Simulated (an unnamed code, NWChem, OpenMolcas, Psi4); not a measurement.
# The cost of calculations on C3H7I

C3H7I (SMILES CCCI) has 11 atoms, and is taken here as neutral and with spin multiplicity 1. A run at the CCSDT(Q)/STO-6G level (49 basis functions) needed 13 s in the unnamed code, on 1 thread of an AMD EPYC 7R43 (Zen 3).

Neighbour distances: C–I 2.15 Å, C–C 1.51 to 1.52 Å, C–H 1.09 to 1.10 Å. The geometry need not be a minimum. Single points, computed with the unnamed code.

| Method | Basis | Energy (hartree) | Correlation energy (hartree) | HOMO–LUMO gap (eV) | Wall time | Hardware | Notes |
| --- | --- | --- | --- | --- | --- | --- | --- |
| BLYP | def2-SVP (103 functions) | −416.00470 | – | 4.43 | 12 s | 1 thread, Arm Neoverse V2 | core potential |
| PBE | def2-SVP (103 functions) | −415.96099 | – | 4.50 | 12 s | 1 thread, Arm Neoverse V2 | core potential |
| r²SCAN | def2-SVP (103 functions) | −416.18477 | – | 4.98 | 20 s | 1 thread, Arm Neoverse V2 | core potential |
| HF | def2-SVP (103 functions) | −414.24741 | – | 12.80 | 6.0 s | 1 thread, Arm Neoverse V2 | core potential |
| B3LYP | def2-SVP (103 functions) | −416.24574 | – | 6.12 | 15 s | 1 thread, Arm Neoverse V2 | core potential |
| HSE06 | def2-SVP (103 functions) | −416.00634 | – | 5.83 | 15 s | 1 thread, Arm Neoverse V2 | core potential |
| PBE0 | def2-SVP (103 functions) | −416.01556 | – | 6.61 | 15 s | 1 thread, Arm Neoverse V2 | core potential |
| B2PLYP | def2-SVP (103 functions) | −415.71773 | – | – | 21 s | 1 thread, Arm Neoverse V2 | 7 frozen orbitals; core potential |
| MP2 | def2-SVP (103 functions) | −414.80520 | −0.55779 | – | 7.5 s | 1 thread, Arm Neoverse V2 | 7 frozen orbitals; core potential |
| RPA@PBE | def2-SVP (103 functions) | −415.14290 | −0.92368 | – | 26 s | 1 thread, Arm Neoverse V2 | 7 frozen orbitals; core potential |
| CCSD(T) | def2-SVP (103 functions) | −414.87169 | −0.62428 | – | 87 s | 1 thread, Arm Neoverse V2 | 7 frozen orbitals; core potential |
| CCSDT | STO-3G (49 functions) | −6967.21934 | −0.22268 | – | 17 s | 1 thread, Intel Xeon Platinum 8375C (Ice Lake) | 21 frozen orbitals; also forces |
| CCSDT(Q) | STO-6G (49 functions) | −7003.28627 | −0.22620 | – | 13 s | 1 thread, AMD EPYC 7R43 (Zen 3) | 21 frozen orbitals |

With matching settings and hardware, B2PLYP/def2-SVP took about 1.8 times as long as PBE/def2-SVP, MP2/def2-SVP about 0.64 times and RPA@PBE/def2-SVP about 2.2 times. A ratio under one can come from fewer iterations or a quieter host. No ratio to PBE/def2-SVP is drawn for some of the others, since the runs differ in hardware or settings. MP2/def2-SVP gives 89 % of the correlation energy of CCSD(T)/def2-SVP.

The geometry is the same as above. Single points, run with Psi4 1.11. Settings: def2-SVP (103 functions); core potential.

| Method | Energy (hartree) | Correlation energy (hartree) | HOMO–LUMO gap (eV) | Dipole (D) | Hardware | Notes |
| --- | --- | --- | --- | --- | --- | --- |
| PBE | −415.96099 | – | 4.50 | 1.89 | 1 thread, Intel Xeon Platinum 8488C (Sapphire Rapids) |  |
| r²SCAN | −416.18453 | – | 4.98 | 2.05 | 1 thread, AMD EPYC 7R43 (Zen 3) | also forces |
| HF | −414.24741 | – | 12.80 | 2.20 | 1 thread, Intel Xeon Platinum 8259CL (Cascade Lake) | also forces |
| ωB97M-V | −416.04865 | – | 10.83 | 1.89 | 1 thread, Intel Xeon at 2.7 GHz |  |
| B2PLYP | −415.71766 | – | – | – | 1 thread, Intel Xeon Platinum 8259CL (Cascade Lake) | 7 frozen orbitals; density fitting for correlation |
| MP2 | −414.80520 | −0.55779 | – | – | 1 thread, Intel Xeon Platinum 8259CL (Cascade Lake) | 7 frozen orbitals |
| MP3 | −414.84759 | −0.60018 | – | – | 1 thread, Intel Xeon Platinum 8488C (Sapphire Rapids) | 7 frozen orbitals |
| CCSD | −414.85419 | −0.60678 | – | – | 1 thread, Intel Xeon Platinum 8488C (Sapphire Rapids) | 7 frozen orbitals |

No ratio to PBE is drawn for the higher levels, since the runs differ in hardware or settings. MP2 gives 92 % of the correlation energy of CCSD.

The geometry is the same as above. Single points, run with NWChem 7.3.0. Settings: def2-SVP (103 functions); core potential.

| Method | Energy (hartree) | Correlation energy (hartree) | HOMO–LUMO gap (eV) | Dipole (D) | Hardware | Notes |
| --- | --- | --- | --- | --- | --- | --- |
| revPBE | −416.15014 | – | – | – | 1 thread, Intel Xeon Platinum 8559C (Emerald Rapids) | also forces |
| r²SCAN | −416.18478 | – | 4.98 | 2.05 | 1 thread, Intel Xeon Platinum 8559C (Emerald Rapids) | also forces |
| HF | −414.24741 | – | – | – | 1 thread, Intel Xeon Platinum 8488C (Sapphire Rapids) | also forces |
| B3LYP | −416.24575 | – | – | – | 1 thread, Intel Xeon Platinum 8559C (Emerald Rapids) | also forces |
| B2PLYP | −415.71773 | – | – | – | 1 thread, AMD EPYC 9R45 (Zen 5) | 7 frozen orbitals |
| MP2 | −414.80520 | −0.55779 | – | – | 1 thread, Intel Xeon 6975P-C (Granite Rapids) | 7 frozen orbitals; also forces |
| CCSD(T) | −414.87169 | −0.62428 | – | – | 1 thread, Intel Xeon Platinum 8375C (Ice Lake) | 7 frozen orbitals |

MP2 gives 89 % of the correlation energy of CCSD(T).

The geometry is the same as above. Single points, computed with OpenMolcas 26.06. Settings: def2-SVP (103 functions); core potential. Each one ran with 1 thread of an Intel Xeon Platinum 8488C (Sapphire Rapids).

| Method | Energy (hartree) | Correlation energy (hartree) | HOMO–LUMO gap (eV) | Dipole (D) | Notes |
| --- | --- | --- | --- | --- | --- |
| PBE | −415.96099 | – | 4.50 | 1.89 | also forces |
| r²SCAN | −416.18475 | – | 4.98 | 2.05 | also forces |
| HF | −414.24741 | – | 12.80 | 2.20 | also forces |
| PBE0 | −416.01556 | – | 6.61 | 1.97 | also forces |
| B2PLYP | −415.71773 | – | – | – | 7 frozen orbitals |
| MP2 | −414.80520 | −0.55779 | – | – | 7 frozen orbitals |

The CCSDT(Q)/STO-6G run was launched with `dft run job.yaml --threads 1 --pin off --max-ram 2610MiB --events-out events.jsonl --progress --plain --runs-dir runs`.

Each time is the wall time of a single run on a host shared with other jobs, which makes it rough. The unnamed code was a development build of December 2026, and later builds may differ in speed. Unless noted, its times include a search for a lower state from other starts. Results belong to these settings; their convergence is not shown here.
